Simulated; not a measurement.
# The cost of calculations on C3H6BF3N2

C3H6BF3N2 (SMILES FC(F)(F)C1CNBN1) has 15 atoms, and is taken here as neutral and with spin multiplicity 1. A run at the CCSD(T)/def2-SVP level (156 basis functions) finished in 68 s, on 4 threads of an Arm Neoverse V1.

Neighbour distances include: C–F 1.34 to 1.35 Å, C–N 1.45 to 1.46 Å, C–C 1.53 to 1.56 Å, B–N 1.41 to 1.42 Å. Single points, run with an electronic-structure code. Each run used 4 threads of an Arm Neoverse V1.
- MP2 (def2-TZVPP, 363 functions; 9 frozen orbitals): 11 s; energy −551.05526 hartree, correlation energy −1.73970 hartree
- CCSD(T) (def2-SVP, 156 functions; 9 frozen orbitals): 68 s; energy −550.11482 hartree, correlation energy −1.45269 hartree

No ratio is drawn from the two times, since the runs differ in settings.

Another geometry was used too. Neighbour distances include: C–F 1.34 to 1.35 Å, C–N 1.44 to 1.45 Å, C–C 1.54 to 1.55 Å, B–N 1.40 to 1.41 Å. Single point, run with an electronic-structure code. Settings: def2-SVP (156 functions); no search from other starts. r²SCAN-D4 took 2.3 s on 4 threads of an Arm Neoverse V1. Result: energy −551.21762 hartree.

The CCSD(T)/def2-SVP run was launched with `dft run input.yaml --threads 4 --pin off --max-ram 7830MiB --events-out events.jsonl --progress --plain --runs-dir runs`.

Times are wall-clock times, each measured once on a shared host, where other jobs can slow it. The program was a development build of December 2026, and later builds may differ in speed. Unless noted, its times include a search for a lower state from other starts. Results belong to these settings; their convergence is not shown here.
